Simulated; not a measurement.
# C4H8GeO: results and run times by method

C4H8GeO (SMILES O=CC1C[CH]1[GeH3]) has 14 atoms, and is taken here as neutral and with spin multiplicity 1. A run at the CCSD(T)/def2-SVP level (142 basis functions) took 89 s, on 2 threads of an Intel Xeon at 2.5 GHz (Skylake/Cascade Lake). Every run below took under five minutes.

Neighbour distances include: Ge–C 1.95 Å, C–O 1.20 Å, C–C 1.48 to 1.52 Å, Ge–H 1.54 Å. Single points, computed with an electronic-structure code. Hardware for each run: 2 threads of an Intel Xeon at 2.5 GHz (Skylake/Cascade Lake).

| Method | Basis | Energy (hartree) | Correlation energy (hartree) | Wall time | Notes |
| --- | --- | --- | --- | --- | --- |
| MP2 | def2-TZVPP (315 functions) | −2307.54704 | −1.15074 | 35 s | 14 frozen orbitals |
| CCSD(T) | def2-SVP (142 functions) | −2306.90905 | −1.03723 | 89 s | 14 frozen orbitals |

No cost ratio is given, since the runs differ in settings.

Another geometry was used too. Neighbour distances include: Ge–C 1.95 Å, C–O 1.20 Å, C–C 1.47 to 1.52 Å, Ge–H 1.49 Å. Single point, run with an electronic-structure code. Settings: def2-SVP (142 functions); no search from other starts. r²SCAN-D4 took 9.4 s on 2 threads of an Intel Xeon at 2.5 GHz (Skylake/Cascade Lake). Result: energy −2308.84504 hartree, HOMO–LUMO gap 4.55 eV.

The CCSD(T)/def2-SVP run was launched with `dft run input.yaml --threads 2 --pin off --max-ram 5220MiB --events-out events.jsonl --progress --plain --runs-dir runs`.

Each time is the wall time of a single run on a shared host, where other jobs can slow it. The program was a development build of December 2026, and later builds may differ in speed. Unless noted, its times include a search for a lower state from other starts. The results hold for the settings shown, and need not be converged.
